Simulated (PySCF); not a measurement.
# How long does PBE0 take for C6H10Se?

C6H10Se (SMILES CCC1CC=C[Se]1) has 17 atoms, and is taken here as neutral and with spin multiplicity 1. A TDDFT calculation at the PBE0/def2-SVPD level (241 basis functions) needed 43 s in PySCF, on 1 thread of an Arm Neoverse V2.

Neighbour distances: C–Se 1.89 to 2.01 Å, C–C 1.32 to 1.53 Å, C–H 1.08 to 1.10 Å. TDDFT calculations with polarisability, run with PySCF 2.14.0 (with in-house routines). Settings: density fitting. Hardware for each run: 1 thread of an Arm Neoverse V2.
- HSE06 (pcseg-1, 161 functions; 3 singlets and 2 triplets; Tamm–Dancoff; continuum solvent, dimethylsulfoxide): 25 s; lowest singlet excitation 4.32 eV, HOMO–LUMO gap 5.10 eV
- PBE0 (def2-SVPD, 241 functions; 6 singlets and 2 triplets): 43 s; lowest singlet excitation 4.00 eV, HOMO–LUMO gap 5.49 eV
- mPW1PW91 (6-31G, 101 functions; 3 singlets and 2 triplets; Tamm–Dancoff; continuum solvent, dimethylsulfoxide): 12 s; lowest singlet excitation 4.38 eV, HOMO–LUMO gap 5.93 eV

No ratio to HSE06/pcseg-1 is drawn for PBE0/def2-SVPD or mPW1PW91/6-31G, since the runs differ in settings.

Times are wall-clock times, each measured once on a shared host, where other jobs can slow it. The results hold for the settings shown, and need not be converged.
